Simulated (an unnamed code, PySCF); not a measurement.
# C2H5ClGeO: results and run times by method

C2H5ClGeO (SMILES C[C](=O)[GeH2][Cl]) has 10 atoms, and is taken here as neutral and with spin multiplicity 1. A run at the CCSD(T)/def2-SVP level (117 basis functions) took 17 s in the unnamed code, on 2 threads of an Intel Xeon.

Neighbour distances include: Ge–Cl 2.20 Å, Ge–C 2.03 Å, C–O 1.22 Å, C–C 1.50 Å. Single points, computed with the unnamed code. Each run used 2 threads of an Intel Xeon.

| Method | Basis | Energy (hartree) | Correlation energy (hartree) | Wall time | Notes |
| --- | --- | --- | --- | --- | --- |
| MP2 | def2-TZVPP (253 functions) | −2689.48449 | −1.00358 | 11 s | 17 frozen orbitals |
| CCSD(T) | def2-SVP (117 functions) | −2688.75625 | −0.87784 | 17 s | 17 frozen orbitals |

No cost ratio is given, since the runs differ in settings.

Another geometry was used too. Neighbour distances include: Ge–Cl 2.11 Å, Ge–C 2.04 Å, C–O 1.20 Å, C–C 1.49 Å. TDDFT calculation with polarisability, computed with PySCF 2.14.0 (with in-house routines). Settings: def2-SVPD (168 functions); density fitting; PBE0 (6 singlets and 2 triplets). Result: lowest singlet excitation 3.60 eV, HOMO–LUMO gap 5.60 eV.

Neighbour distances include: Ge–Cl 2.11 Å, Ge–C 2.04 Å, C–O 1.20 Å, C–C 1.49 Å. Single point, run with the unnamed code. Settings: def2-SVP (117 functions); no search from other starts. r²SCAN-D4 took 2.2 s on 2 threads of an Intel Xeon. Result: energy −2691.03213 hartree.

The CCSD(T)/def2-SVP run was launched with `dft run input.yaml --threads 2 --pin off --max-ram 4350MiB --events-out events.jsonl --progress --plain --runs-dir runs`.

Times are wall-clock times, each measured once on a host shared with other jobs, which makes it rough. The unnamed code was a development build of December 2026, and later builds may differ in speed. Unless noted, its times include a search for a lower state from other starts. The results hold for the settings shown, and need not be converged.
